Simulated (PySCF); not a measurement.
# CO3Sm at 2 levels of theory: results, times and hardware

CO3Sm has 5 atoms, and is taken here as neutral and with spin multiplicity 1. A run at the ωB97X level (87 basis functions) took 8.1 s in PySCF, on 2 threads of an Arm Neoverse V1, building on an earlier run. Every run below took under ten seconds.

Neighbour distances: Sm–O 2.21 Å, Sm–C 2.67 Å, C–O 1.20 to 1.35 Å. Single points with forces, run with PySCF 2.14.0. Settings: Sm lcecp-0-SVP with ECP52, O def2-SVP, C def2-SVP (87 functions); density fitting; 6 f electrons in the core, outside the multiplicity; started from an earlier run. Each run used 2 threads of an Arm Neoverse V1.

| Method | Energy (hartree) | HOMO–LUMO gap (eV) | Dipole (D) | Wall time |
| --- | --- | --- | --- | --- |
| revPBE | −292.47953 | 1.37 | 12.19 | 8.0 s |
| ωB97X | −292.45230 | 7.31 | 14.09 | 8.1 s |

No cost ratio is given, because of a start from an earlier run.

The ωB97X run was launched with `OMP_NUM_THREADS=2 python run.py`.

Times are wall-clock times, each measured once on a shared host, where other jobs can slow it. Results belong to these settings; their convergence is not shown here.
